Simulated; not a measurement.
# The cost of calculations on CAlKO

CAlKO (SMILES [K][C]1[O][Al+]1) has 4 atoms, and is taken here with a charge of +1 and with spin multiplicity 2. A run at the CCSD(T)/def2-SVP level (70 basis functions) needed 8.4 s, on 1 thread of an Arm Neoverse V1. Every run below took under a minute.

Neighbour distances: K–C 2.86 Å, Al–O 2.17 Å, Al–C 2.35 Å, C–O 1.20 Å. Single points, run with an electronic-structure code. Settings: unrestricted. Each run used 1 thread of an Arm Neoverse V1.
- PBE0 (def2-TZVPD, 156 functions; also forces): 15 s; energy −955.09230 hartree
- MP2 (def2-TZVPP, 137 functions; 12 frozen orbitals): 13 s; energy −954.22434 hartree, correlation energy −0.55808 hartree
- CCSD(T) (def2-SVP, 70 functions; 12 frozen orbitals): 8.4 s; energy −953.77678 hartree, correlation energy −0.40958 hartree

No ratio to PBE0/def2-TZVPD is drawn for MP2/def2-TZVPP or CCSD(T)/def2-SVP, since the runs differ in settings.

The CCSD(T)/def2-SVP run was launched with `dft run input.yaml --threads 1 --pin off --max-ram 2610MiB --events-out events.jsonl --progress --plain --runs-dir runs`.

Times are wall-clock times, each measured once on a shared host, where other jobs can slow it. The program was a development build of December 2026, and later builds may differ in speed. Unless noted, its times include a search for a lower state from other starts. Results belong to these settings; their convergence is not shown here.
